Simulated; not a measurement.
# The cost of calculations on C4H6F2

C4H6F2 (SMILES CCC(F)=CF) has 12 atoms, and is taken here as neutral and with spin multiplicity 1. A run at the CCSD(T)/def2-TZVPP level (270 basis functions) finished in 5.2 min, on 4 threads of an Arm Neoverse V1.

Neighbour distances: C–F 1.34 to 1.35 Å, C–C 1.32 to 1.53 Å, C–H 1.08 to 1.10 Å. Single points, run with an electronic-structure code. Each run used 4 threads of an Arm Neoverse V1.

| Method | Basis | Energy (hartree) | Correlation energy (hartree) | HOMO–LUMO gap (eV) | Dipole (D) | Wall time | Notes |
| --- | --- | --- | --- | --- | --- | --- | --- |
| PBE-D4 | def2-TZVPP (270 functions) | −355.44628 | – | 5.29 | 0.75 | 2.7 s | also forces |
| r²SCAN-D4 | def2-TZVPP (270 functions) | −355.66152 | – | 5.78 | 0.80 | 5.0 s | also forces |
| B3LYP-D4 | def2-TZVPP (270 functions) | −355.85763 | – | 7.11 | 0.77 | 4.8 s | also forces |
| PBE0-D4 | def2-TZVPP (270 functions) | −355.46316 | – | 7.60 | – | 3.0 s |  |
| ωB97X-V | def2-TZVPP (270 functions) | −355.72631 | – | 12.15 | – | 8.0 s |  |
| B2PLYP | def2-TZVPP (270 functions) | −355.58635 | – | – | – | 6.0 s | 6 frozen orbitals |
| MP2 | def2-QZVPP (522 functions) | −355.21860 | −1.24786 | – | – | 29 s | 6 frozen orbitals |
| CCSD(T) | def2-TZVPP (270 functions) | −355.19268 | −1.23755 | – | – | 5.2 min | 6 frozen orbitals |

With matching settings and hardware, r²SCAN-D4/def2-TZVPP took about 1.9 times as long as PBE-D4/def2-TZVPP, and B3LYP-D4/def2-TZVPP about 1.8 times. No ratio to PBE-D4/def2-TZVPP is drawn for the other higher levels, since the runs differ in settings.

The CCSD(T)/def2-TZVPP run was launched with `dft run in.yaml --threads 4 --pin off --events-out ev --progress --plain --max-ram 10444MiB`.

Times are wall-clock times, each measured once on a host shared with other jobs, which makes it rough. The times of the program are those of a development build of December 2026. Unless noted, its times include a search for a lower state from other starts. The results hold for the settings shown, and need not be converged.
